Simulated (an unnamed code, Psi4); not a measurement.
C2H4Si: results and run times by method

C2H4Si has 7 atoms, and is taken here as neutral and with spin multiplicity 1. A run at the CCSD(T)/def2-TZVPP level (160 basis functions) took 3.1 s in the unnamed code, on 4 threads of an Intel Xeon 6975P-C (Granite Rapids), building on an earlier run.

Neighbour distances: Si–C 1.82 Å, C–C 1.21 Å, Si–H 1.48 Å, C–H 1.07 Å. Single points, computed with the unnamed code. Settings: no search from other starts; started from an earlier run. Hardware for each run: 4 threads of an Intel Xeon 6975P-C (Granite Rapids).

Method        Basis                       Energy (hartree)  Correlation energy (hartree)  HOMO–LUMO gap (eV)  Dipole (D)  Wall time  Notes
PBE-D4        def2-TZVP (123 functions)   −367.81594        –                             6.06                0.39        0.40 s     also forces
B97M-V        def2-TZVP (123 functions)   −368.00182        –                             6.52                –           0.95 s
r²SCAN-D4     def2-TZVP (123 functions)   −367.99698        –                             6.55                –           0.60 s
HF            def2-TZVP (123 functions)   −366.97641        –                             14.46               –           0.20 s
CAM-B3LYP-D4  def2-TZVP (123 functions)   −368.03918        –                             10.72               –           0.45 s
LC-ωPBE       def2-TZVP (123 functions)   −367.91904        –                             13.31               –           0.45 s
ωB97M-V       def2-TZVP (123 functions)   −368.01395        –                             12.50               –           1.1 s
B2PLYP        def2-TZVP (123 functions)   −367.88320        –                             –                   –           0.60 s     7 frozen orbitals
MP2           def2-TZVP (123 functions)   −367.39274        −0.41632                      –                   –           0.30 s     7 frozen orbitals
RPA@PBE       def2-TZVP (123 functions)   −367.66340        −0.72099                      –                   –           0.60 s     7 frozen orbitals
CCSD(T)       def2-TZVPP (160 functions)  −367.45716        −0.47991                      –                   –           3.1 s      7 frozen orbitals

No ratio to PBE-D4/def2-TZVP is drawn for the higher levels, since the runs differ in settings.

Neighbour distances: Si–C 1.82 Å, C–C 1.21 Å, Si–H 1.48 Å, C–H 1.07 Å. Single points, run with Psi4 1.11. Settings: 6-311+G** (98 functions).

Method      Energy (hartree)  Correlation energy (hartree)  HOMO–LUMO gap (eV)  Dipole (D)  Notes
PBE         −367.79996        –                             6.06                0.29
r²SCAN      −367.98199        –                             6.57                0.34        also forces
HF          −366.96076        –                             12.42               0.42
PBE0        −367.83550        –                             8.20                0.32        also forces
DSD-PBEP86  −367.60061        –                             –                   –           7 frozen orbitals; density fitting for correlation
MP2         −367.33102        −0.37025                      –                   –           7 frozen orbitals
MP3         −367.35457        −0.39380                      –                   –           7 frozen orbitals
CCSD        −367.36330        −0.40254                      –                   –           7 frozen orbitals

MP2 gives 92 % of the correlation energy of CCSD.

Neighbour distances at the start: Si–C 1.84 Å, C–C 1.23 Å, Si–H 1.50 Å, C–H 1.08 Å. Geometry optimisations, run with the unnamed code.

Method     Basis                       Energy (hartree)  Dipole (D)  Wall time  Hardware                                     Notes
PBE-D4     def2-SVP (66 functions)     −367.62566        0.40        2.7 s      2 threads, Arm Neoverse V1
r²SCAN-D4  def2-TZVPP (160 functions)  −367.99822        0.45        12 s       4 threads, Arm Neoverse V1
B3LYP-D4   def2-TZVPP (160 functions)  −368.11253        0.38        9.4 s      4 threads, Arm Neoverse V1
B2PLYP     def2-TZVPP (160 functions)  −367.88786        –           23 s       4 threads, Intel Xeon at 2.6 GHz (Ice Lake)  7 frozen orbitals

No ratio to PBE-D4/def2-SVP is drawn for r²SCAN-D4/def2-TZVPP, B3LYP-D4/def2-TZVPP or B2PLYP/def2-TZVPP, since the runs differ in hardware and settings.

Neighbour distances: Si–C 1.82 Å, C–C 1.21 Å, Si–H 1.48 Å, C–H 1.07 Å. Single points, computed with the unnamed code.

Method  Basis                       Energy (hartree)  Correlation energy (hartree)  Wall time  Hardware                    Notes
PBE-D4  def2-TZVPP (160 functions)  −367.81696        –                             1.1 s      2 threads, Arm Neoverse V2
CCSDT   STO-3G (23 functions)       −362.87969        −0.22440                      1.0 s      1 thread, Arm Neoverse V2   7 frozen orbitals; density fitting; also forces

No cost ratio is given, since the runs differ in hardware and settings.

The CCSD(T)/def2-TZVPP run was launched with:
    dft run in.yaml --threads 4 --pin off --events-out ev --progress --plain --max-ram 3916MiB

Times are wall-clock times, each measured once on a host shared with other jobs, which makes it rough. The unnamed code was a development build of December 2026, and later builds may differ in speed. Unless noted, its times include a search for a lower state from other starts. Results belong to these settings; their convergence is not shown here.
